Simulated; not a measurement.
# The cost of calculations on Si3H5

Si3H5 (SMILES [SiH][SiH2][SiH2]) has 8 atoms, and is taken here as neutral and with spin multiplicity 2. A run at the r²SCAN-D4/def2-SVP level (79 basis functions) needed 6.0 s, on 1 thread of an Intel Xeon Platinum 8259CL (Cascade Lake). Every run below took under ten seconds.

Neighbour distances: Si–Si 2.28 to 2.29 Å, Si–H 1.47 to 1.50 Å. Single points, computed with an electronic-structure code. Settings: unrestricted. Each one ran with 1 thread of an Intel Xeon Platinum 8259CL (Cascade Lake).

| Method | Basis | Energy (hartree) | Wall time | Notes |
| --- | --- | --- | --- | --- |
| r²SCAN-D4 | def2-SVP (79 functions) | −871.00005 | 6.0 s | no search from other starts |
| HF | STO-3G (32 functions) | −859.60190 | 1.5 s |  |

No ratio is drawn from the two times, since the runs differ in settings. ⟨S²⟩ of the unrestricted determinant reaches 1.07, against 0.75 for a pure spin state.

The r²SCAN-D4/def2-SVP run was launched with `dft run input.yaml --threads 1 --pin off --max-ram 2610MiB --events-out events.jsonl --progress --plain --runs-dir runs`.

Times are wall-clock times, each measured once on a host shared with other jobs, which makes it rough. The times of the program are those of a development build of December 2026. Unless noted, its times include a search for a lower state from other starts. The results hold for the settings shown, and need not be converged.
